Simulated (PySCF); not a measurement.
C8H8GeO2S2: results and run times by method

C8H8GeO2S2 (SMILES COC(=O)c1sc2ccsc2[c]1[GeH3]) has 21 atoms, and is taken here as neutral and with spin multiplicity 1. A run at the B3LYP/def2-SVP level (248 basis functions) took 40 s in PySCF, on 1 thread of an Arm Neoverse V1. Every run below took under five minutes.

Neighbour distances include: Ge–C 1.95 Å, C–S 1.73 to 1.74 Å, C–O 1.22 to 1.42 Å, C–C 1.36 to 1.44 Å. NMR calculation, computed with PySCF 2.14.0 (with in-house routines). Settings: 6-31G* (224 functions); density fitting. ωB97X-D took 1.8 min on 1 thread of an Arm Neoverse V1. Result: mean C shielding 69.6 ppm, mean H shielding 27.49 ppm, HOMO–LUMO gap 8.07 eV.

The geometry is the same as above. Single point, computed with PySCF 2.14.0 (with in-house routines). Settings: def2-SVP (248 functions); density fitting. B3LYP took 40 s on 1 thread of an Arm Neoverse V1. Result: energy −3332.71443 hartree, HOMO–LUMO gap 4.42 eV, dipole 2.25 D.

Each time is the wall time of a single run on a host shared with other jobs, which makes it rough. The results hold for the settings shown, and need not be converged.
